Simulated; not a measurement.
# The cost of calculations on NbNiS4

The system is a crystal of composition NbNiS4. A run at the r²SCAN level (6 atoms, 12×12×4 k mesh) needed 54 s, on 1 thread of an Arm Neoverse V1. Every run below took under five minutes.

Cell: 6 atoms, space group P-6m2, edges of 3.421, 3.421 and 11.047 Å, angles of 90°, 90° and 120°, 18.66 Å³ per atom. Single points with forces and stress, computed with an electronic-structure code. Settings: a 12×12×4 k mesh; no spin polarisation. Each run used 1 thread of an Arm Neoverse V1.
- PBE (plane waves to 420 eV with PAW; also bands on a path, DOS, Bader charges and populations): 2.4 min; no gap, pressure 0.0 GPa, largest force 0.003 eV/Å
- r²SCAN (plane waves to 500 eV with PAW): 54 s; no gap, pressure −1.5 GPa, largest force 0.298 eV/Å

No cost ratio is given, since the runs differ in settings.

The r²SCAN run was launched with `dft run input.yaml --threads 1 --pin off --max-ram 2560MiB --backend cpu --events-out ev --progress --plain --runs-dir out`.

Each time is the wall time of a single run on a shared host, where other jobs can slow it. The program was a development build of December 2026, and later builds may differ in speed. The results hold for the settings shown, and need not be converged.
